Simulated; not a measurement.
WBi at 3 levels of theory: results, times and hardware

The system is a crystal of composition WBi. A run at the r²SCAN level (4 atoms, 10×10×6 k mesh) took 16 s, on 2 threads of an Arm Neoverse V2.

Cell: 4 atoms, space group P6_3/mmc, edges of 4.626, 4.626 and 5.153 Å, angles of 90°, 90° and 120°, 23.88 Å³ per atom. Single points with forces, stress and populations, computed with an electronic-structure code. Settings: a 10×10×6 k mesh; no spin polarisation. Each run used 2 threads of an Arm Neoverse V2.

Method  Basis        Gap (eV)  Pressure (GPa)  Wall time  Notes
LDA     PAW, 420 eV  none      −7.2            6.5 s
PBEsol  PAW, 420 eV  none      −4.7            6.1 s
r²SCAN  PAW, 500 eV  none      −2.5            16 s       also fields on a grid

No ratio to LDA is drawn for r²SCAN, since the runs differ in settings.

The r²SCAN run was launched with:
    dft run input.yaml --threads 2 --pin off --max-ram 2662MiB --backend cpu --events-out ev --progress --plain --runs-dir out

Times are wall-clock times, each measured once on a host shared with other jobs, which makes it rough. The times of the program are those of a development build of December 2026. Results belong to these settings; their convergence is not shown here.
